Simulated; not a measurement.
# The cost of calculations on Nb3S3

Nb3S3 has 6 atoms, and is taken here as neutral and with spin multiplicity 2. A run at the RPA@PBE/def2-TZVP level (231 basis functions) finished in 11 s, on 4 threads of an Intel Xeon 6975P-C (Granite Rapids), building on an earlier run. Every run below took under a minute.

Neighbour distances: Nb–Nb 2.38 to 2.89 Å, Nb–S 2.31 to 2.56 Å. Single points, run with an electronic-structure code. Settings: unrestricted; no search from other starts. Hardware for each run: 4 threads of an Intel Xeon 6975P-C (Granite Rapids).

| Method | Basis | Energy (hartree) | Correlation energy (hartree) | Wall time | Notes |
| --- | --- | --- | --- | --- | --- |
| PBE-D4 | def2-TZVP (231 functions) | −1365.35151 | – | 5.5 s | core potential; started from an earlier run |
| r²SCAN-D4 | def2-TZVP (231 functions) | −1365.76730 | – | 29 s | core potential; started from an earlier run |
| HF | STO-3G (108 functions) | −12327.82057 | – | 8.0 s |  |
| HSE06-D4 | def2-TZVP (231 functions) | −1365.27171 | – | 18 s | core potential; started from an earlier run |
| PBE0-D4 | def2-TZVP (231 functions) | −1365.29252 | – | 26 s | core potential; started from an earlier run |
| B2PLYP | def2-TZVP (231 functions) | −1365.07542 | – | 52 s | 15 frozen orbitals; core potential; started from an earlier run; also forces |
| MP2 | def2-TZVP (231 functions) | −1363.47923 | −1.62319 | 18 s | 15 frozen orbitals; core potential; started from an earlier run |
| RPA@PBE | def2-TZVP (231 functions) | −1364.18531 | −2.52485 | 11 s | 15 frozen orbitals; core potential; started from an earlier run |

No ratio to PBE-D4/def2-TZVP is drawn for the higher levels, because of different settings or a start from an earlier run. ⟨S²⟩ of the unrestricted determinant reaches 3.27, against 0.75 for a pure spin state.

The RPA@PBE/def2-TZVP run was launched with `dft run in.yaml --threads 4 --pin off --events-out ev --progress --plain --max-ram 4787MiB`.

Each time is the wall time of a single run on a shared host, where other jobs can slow it. The program was a development build of December 2026, and later builds may differ in speed. The results hold for the settings shown, and need not be converged.
